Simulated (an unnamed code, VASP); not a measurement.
# K3CuO4: PBEsol and r²SCAN

The system is a crystal of composition K3CuO4. A run at the r²SCAN level (8 atoms, 5×5×5 k mesh) took 12 min in VASP, with 1 MPI rank on an Intel Xeon Platinum 8259CL (Cascade Lake).

Cell: 8 atoms, space group I-42m, edges of 5.891 Å, angles of 118.9°, 118.9° and 91.9°, 18.36 Å³ per atom. Single point with forces, stress, bands on a path, DOS, Bader charges, populations and fields on a grid, run with the unnamed code. Settings: plane waves to 420 eV with PAW; an 8×8×8 k mesh; no spin polarisation; started from an earlier run; PBEsol. Result: no gap, pressure 9.2 GPa, largest force 4.178 eV/Å.

The forces show that the atoms are well away from equilibrium.

Another cell: 8 atoms, space group I-42m, edges of 5.843 Å, angles of 118.9°, 118.9° and 91.9°, 17.91 Å³ per atom. Single point with forces and stress, computed with VASP 6.6.1. Settings: plane waves to 520 eV with PAW (Cu, K_sv, O); a 5×5×5 k mesh; no spin polarisation. r²SCAN took 12 min with 1 MPI rank on an Intel Xeon Platinum 8259CL (Cascade Lake). Result: no gap, pressure 12.5 GPa, largest force 4.953 eV/Å.

The forces show that the atoms are well away from equilibrium. The time of r²SCAN includes a first step with PBE, which took 3.0 min.

Each step of the r²SCAN run was launched with `mpirun -np 1 vasp_std > vasp.out`.

Each time is the wall time of a single run on a host shared with other jobs, which makes it rough. Results belong to these settings; their convergence is not shown here.
